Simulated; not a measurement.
# NbTe2: results and run times by method

NbTe2 has 3 atoms, and is taken here with a charge of +1 and with spin multiplicity 5, which need not be its ground state. A run at the RPA@PBE/def2-TZVP level (140 basis functions) took 6.0 s, on 4 threads of an Arm Neoverse V2, building on an earlier run. Every run below took under a minute.

Neighbour distances: Te–Te 2.65 Å, Nb–Te 2.69 to 2.84 Å. Single points, run with an electronic-structure code. Settings: def2-TZVP (140 functions); unrestricted; no search from other starts; core potential; started from an earlier run. Hardware for each run: 4 threads of an Arm Neoverse V2.

| Method | Energy (hartree) | Correlation energy (hartree) | Wall time | Notes |
| --- | --- | --- | --- | --- |
| PBE-D4 | −592.78891 | – | 3.6 s |  |
| revPBE-D4 | −592.92716 | – | 3.5 s |  |
| r²SCAN-D4 | −593.01642 | – | 8.0 s |  |
| PBE0-D4 | −592.79146 | – | 8.5 s |  |
| r²SCAN0-D4 | −592.92037 | – | 20 s |  |
| ωB97M-V | −592.61998 | – | 49 s |  |
| B2PLYP | −592.30746 | – | 9.5 s | 8 frozen orbitals |
| MP2 | −591.37150 | −1.15908 | 3.5 s | 8 frozen orbitals |
| RPA@PBE | −591.70231 | −1.55775 | 6.0 s | 8 frozen orbitals |

No ratio to PBE-D4 is drawn for the higher levels, because of a start from an earlier run.

The RPA@PBE run was launched with `dft run in.yaml --threads 4 --pin off --events-out ev --progress --plain --max-ram 3916MiB`.

Times are wall-clock times, each measured once on a host shared with other jobs, which makes it rough. The program was a development build of December 2026, and later builds may differ in speed. The results hold for the settings shown, and need not be converged.
